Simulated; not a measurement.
# How long does CCSD(T) take for C5H8BN?

C5H8BN (SMILES CBn1cccc1) has 15 atoms, and is taken here as neutral and with spin multiplicity 1. A run at the CCSD(T)/def2-SVP level (138 basis functions) finished in 24 s, on 4 threads of an Arm Neoverse V2. Every run below took under a minute.

Neighbour distances include: C–N 1.40 Å, C–C 1.37 to 1.44 Å, B–N 1.44 Å, B–C 1.56 Å. Single points, computed with an electronic-structure code. Each one ran with 4 threads of an Arm Neoverse V2.

| Method | Basis | Energy (hartree) | Correlation energy (hartree) | HOMO–LUMO gap (eV) | Dipole (D) | Wall time | Notes |
| --- | --- | --- | --- | --- | --- | --- | --- |
| PBE0 | def2-SVPD (204 functions) | −274.45511 | – | 5.50 | 0.65 | 4.8 s | also forces |
| MP2 | def2-TZVPP (329 functions) | −274.36848 | −1.11454 | – | – | 8.4 s | 7 frozen orbitals |
| CCSD(T) | def2-SVP (138 functions) | −273.96446 | −1.00820 | – | – | 24 s | 7 frozen orbitals |

No ratio to PBE0/def2-SVPD is drawn for MP2/def2-TZVPP or CCSD(T)/def2-SVP, since the runs differ in settings.

Another geometry was used too. Neighbour distances include: C–N 1.38 Å, C–C 1.36 to 1.42 Å, B–N 1.42 Å, B–C 1.58 Å. Single point, run with an electronic-structure code. Settings: def2-SVP (138 functions); no search from other starts. r²SCAN-D4 took 1.9 s on 4 threads of an Arm Neoverse V2. Result: energy −274.60327 hartree.

The CCSD(T)/def2-SVP run was launched with `dft run input.yaml --threads 4 --pin off --max-ram 7830MiB --events-out events.jsonl --progress --plain --runs-dir runs`.

Times are wall-clock times, each measured once on a host shared with other jobs, which makes it rough. The program was a development build of December 2026, and later builds may differ in speed. Unless noted, its times include a search for a lower state from other starts. Results belong to these settings; their convergence is not shown here.
